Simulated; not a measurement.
# How long does CCSD(T) take for CH4BrFSi?

CH4BrFSi (SMILES FC([SiH3])Br) has 8 atoms, and is taken here as neutral and with spin multiplicity 1. A run at the CCSD(T)/def2-TZVPP level (208 basis functions) took 94 s, on 4 threads of an Arm Neoverse V1.

Neighbour distances include: C–Br 1.95 Å, Si–C 1.90 Å, C–F 1.37 Å, Si–H 1.48 to 1.49 Å. Single points, computed with an electronic-structure code. Each run used 4 threads of an Arm Neoverse V1.

| Method | Basis | Energy (hartree) | Correlation energy (hartree) | HOMO–LUMO gap (eV) | Dipole (D) | Wall time | Notes |
| --- | --- | --- | --- | --- | --- | --- | --- |
| PBE-D4 | def2-TZVPP (208 functions) | −3003.37161 | – | 5.16 | 1.57 | 1.9 s | also forces |
| r²SCAN-D4 | def2-TZVPP (208 functions) | −3003.94690 | – | 5.70 | 1.71 | 4.0 s | also forces |
| B3LYP-D4 | def2-TZVPP (208 functions) | −3004.11719 | – | 6.94 | 1.73 | 3.8 s | also forces |
| PBE0-D4 | def2-TZVPP (208 functions) | −3003.49310 | – | 7.43 | – | 2.6 s |  |
| ωB97X-V | def2-TZVPP (208 functions) | −3003.72803 | – | 11.96 | – | 6.5 s |  |
| B2PLYP | def2-TZVPP (208 functions) | −3003.45755 | – | – | – | 4.3 s | 16 frozen orbitals |
| MP2 | def2-QZVPP (393 functions) | −3002.28328 | −1.18457 | – | – | 16 s | 16 frozen orbitals |
| CCSD(T) | def2-TZVPP (208 functions) | −3001.91916 | −0.88504 | – | – | 94 s | 16 frozen orbitals |

At the same numerical settings on the same kind of machine, r²SCAN-D4/def2-TZVPP took about 2.1 times as long as PBE-D4/def2-TZVPP, and B3LYP-D4/def2-TZVPP about 2.0 times. No ratio to PBE-D4/def2-TZVPP is drawn for the other higher levels, since the runs differ in settings.

The CCSD(T)/def2-TZVPP run was launched with `dft run in.yaml --threads 4 --pin off --events-out ev --progress --plain --max-ram 10444MiB`.

Each time is the wall time of a single run on a shared host, where other jobs can slow it. The program was a development build of December 2026, and later builds may differ in speed. Unless noted, its times include a search for a lower state from other starts. Results belong to these settings; their convergence is not shown here.
